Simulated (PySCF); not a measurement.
# The cost of calculations on C5H7NOSi

C5H7NOSi (SMILES [H]N=C[SiH2]c1ccco1) has 15 atoms, and is taken here as neutral and with spin multiplicity 1. An NMR calculation at the PBE0/pcSseg-1 level (178 basis functions) finished in 42 s in PySCF, on 1 thread of an Intel Xeon at 2.7 GHz.

Neighbour distances include: Si–C 1.86 to 1.90 Å, C–O 1.34 to 1.37 Å, C–N 1.27 Å, C–C 1.36 to 1.43 Å. NMR calculations, computed with PySCF 2.14.0 (with in-house routines). Settings: pcSseg-1 (178 functions); density fitting. Hardware for each run: 1 thread of an Intel Xeon at 2.7 GHz.
- PBE0 (continuum solvent, tetrahydrofuran): 42 s; mean C shielding 34.0 ppm, mean H shielding 23.57 ppm, HOMO–LUMO gap 6.01 eV
- ωB97X-D: 52 s; mean C shielding 34.6 ppm, mean H shielding 23.80 ppm, HOMO–LUMO gap 9.77 eV

No cost ratio is given, since the runs differ in settings.

Each time is the wall time of a single run on a shared host, where other jobs can slow it. The results hold for the settings shown, and need not be converged.
